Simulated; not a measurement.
# The cost of calculations on C7H14

C7H14 (SMILES C1CCCCCC1) has 21 atoms, and is taken here as neutral and with spin multiplicity 3, which need not be its ground state. A run at the B3LYP-D4/def2-TZVP level (301 basis functions) finished in 1.9 min, on 4 threads of an AMD EPYC 9R14 (Zen 4). Every run below took under five minutes.

Neighbour distances: C–C 1.53 to 1.54 Å, C–H 1.09 to 1.10 Å. Single point with forces, run with an electronic-structure code. Settings: def2-TZVP (301 functions); unrestricted. B3LYP-D4 took 1.9 min on 4 threads of an AMD EPYC 9R14 (Zen 4). Result: energy −275.01513 hartree, dipole 1.07 D.

Another geometry was used too. Neighbour distances: C–C 1.52 to 1.53 Å, C–H 1.09 to 1.10 Å. Single point with forces, computed with an electronic-structure code. Settings: pcseg-2 (406 functions); unrestricted. RPBE-D3(BJ) took 16 s on one NVIDIA H100 GPU and 2 threads of an AMD EPYC 7R13 (Zen 3). Result: energy −275.10723 hartree, dipole 1.15 D.

The B3LYP-D4/def2-TZVP run was launched with `dft run input.yaml --threads 4 --pin off --max-ram 11264MiB --backend cpu --events-out ev --progress --plain --runs-dir out`.

Each time is the wall time of a single run on a host shared with other jobs, which makes it rough. Other jobs may have used the GPU too. The times of the program are those of a development build of December 2026. Unless noted, its times include a search for a lower state from other starts. The results hold for the settings shown, and need not be converged.
